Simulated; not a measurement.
The cost of calculations on BSnNH3

BSnNH3 (SMILES [BH3-][N]=[Sn]) has 6 atoms, and is taken here with a charge of −1 and with spin multiplicity 1. A run at the CCSD(T)/def2-SVPD level (96 basis functions) took 58 s, on 1 thread of an AMD EPYC (Zen 3).

Neighbour distances: Sn–N 1.88 Å, B–N 1.50 Å, B–H 1.25 Å. Single points, run with an electronic-structure code. Settings: core potential. Hardware for each run: 1 thread of an AMD EPYC (Zen 3).

Method   Basis                        Energy (hartree)  Correlation energy (hartree)  Wall time  Notes
MP2      def2-TZVPPD (181 functions)  −294.92785        −0.71608                      35 s       6 frozen orbitals
CCSD(T)  def2-SVPD (96 functions)     −294.59949        −0.48601                      58 s       6 frozen orbitals

No cost ratio is given, since the runs differ in settings.

Another geometry was used too. Neighbour distances: Sn–N 1.81 Å, B–N 1.49 Å, B–H 1.23 Å. Single point, run with an electronic-structure code. Settings: def2-SVPD (96 functions); no search from other starts; core potential. r²SCAN-D4 took 5.7 s on 1 thread of an AMD EPYC (Zen 3). Result: energy −295.68567 hartree.

The CCSD(T)/def2-SVPD run was launched with:
    dft run input.yaml --threads 1 --pin off --max-ram 2610MiB --events-out events.jsonl --progress --plain --runs-dir runs

Times are wall-clock times, each measured once on a shared host, where other jobs can slow it. The times of the program are those of a development build of December 2026. Unless noted, its times include a search for a lower state from other starts. Results belong to these settings; their convergence is not shown here.
